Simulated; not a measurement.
# Timings for B8H5: PBE, PBE0 and more

B8H5 has 13 atoms, and is taken here with a charge of +1 and with spin multiplicity 5, which need not be its ground state. A run at the PBE0-D4/def2-TZVP level (278 basis functions) needed 9.0 s, on 4 threads of an Arm Neoverse V2, building on an earlier run. Every run below took under a minute.

Neighbour distances: B–B 1.67 to 1.88 Å, B–H 1.20 to 1.23 Å. Single points, run with an electronic-structure code. Settings: unrestricted; no search from other starts. Hardware for each run: 4 threads of an Arm Neoverse V2.

| Method | Basis | Energy (hartree) | Wall time | Notes |
| --- | --- | --- | --- | --- |
| LDA | def2-TZVP (278 functions) | −199.07299 | 2.6 s | started from an earlier run |
| PBE-D4 | def2-TZVP (278 functions) | −201.01603 | 5.0 s | started from an earlier run |
| r²SCAN-D4 | def2-TZVP (278 functions) | −201.21060 | 12 s | started from an earlier run |
| HF | STO-3G (45 functions) | −197.29169 | 0.25 s |  |
| CAM-B3LYP-D4 | def2-TZVP (278 functions) | −201.12528 | 11 s | started from an earlier run |
| PBE0-D4 | def2-TZVP (278 functions) | −201.05276 | 9.0 s | started from an earlier run |

No ratio to PBE-D4/def2-TZVP is drawn for r²SCAN-D4/def2-TZVP, CAM-B3LYP-D4/def2-TZVP or PBE0-D4/def2-TZVP, because of a start from an earlier run.

The PBE0-D4/def2-TZVP run was launched with `dft run in.yaml --threads 4 --pin off --events-out ev --progress --plain --max-ram 4787MiB`.

Each time is the wall time of a single run on a shared host, where other jobs can slow it. The program was a development build of December 2026, and later builds may differ in speed. Results belong to these settings; their convergence is not shown here.
